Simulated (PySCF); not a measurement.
# Pr2O3: results and run times by method

Pr2O3 has 5 atoms, and is taken here as neutral and with spin multiplicity 1. A run at the PBE0 level (108 basis functions) needed 9.6 s in PySCF, on 2 threads of an Arm Neoverse V1, building on an earlier run. Every run below took under a minute.

Neighbour distances: Pr–Pr 2.97 Å, Pr–O 2.17 Å. Single points with forces, run with PySCF 2.14.0. Settings: Pr lcecp-1-SVP with ECP48, O def2-SVP (108 functions); density fitting; 2 f electrons in the core, outside the multiplicity; started from an earlier run. Hardware for each run: 2 threads of an Arm Neoverse V1.

| Method | Energy (hartree) | HOMO–LUMO gap (eV) | Wall time |
| --- | --- | --- | --- |
| PBE | −291.30685 | 2.37 | 12 s |
| TPSS | −291.53764 | 2.51 | 15 s |
| HF | −289.44925 | 8.87 | 6.6 s |
| PBE0 | −291.22793 | 4.16 | 9.6 s |

No ratio to PBE is drawn for TPSS or PBE0, because of a start from an earlier run.

The PBE0 run was launched with `OMP_NUM_THREADS=2 python run.py`.

Times are wall-clock times, each measured once on a shared host, where other jobs can slow it. The results hold for the settings shown, and need not be converged.
